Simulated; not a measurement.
# How long does r²SCAN take for C5H8S?

C5H8S (SMILES SC12CCC1C2) has 14 atoms, and is taken here as neutral and with spin multiplicity 1. A run at the r²SCAN-D4/def2-SVP level (128 basis functions) needed 1.4 s, on 2 threads of an Intel Xeon 6975P-C (Granite Rapids).

Neighbour distances: C–S 1.78 Å, C–C 1.50 to 1.54 Å, S–H 1.33 Å, C–H 1.08 to 1.09 Å. Single points, run with an electronic-structure code. Hardware for each run: 2 threads of an Intel Xeon 6975P-C (Granite Rapids).
- r²SCAN-D4 (def2-SVP, 128 functions; no search from other starts): 1.4 s; energy −593.06385 hartree
- HF (STO-3G, 42 functions): 0.18 s; energy −584.80888 hartree

No cost ratio is given, since the runs differ in settings.

The r²SCAN-D4/def2-SVP run was launched with `dft run input.yaml --threads 2 --pin off --max-ram 4350MiB --events-out events.jsonl --progress --plain --runs-dir runs`.

Times are wall-clock times, each measured once on a shared host, where other jobs can slow it. The program was a development build of December 2026, and later builds may differ in speed. Unless noted, its times include a search for a lower state from other starts. The results hold for the settings shown, and need not be converged.
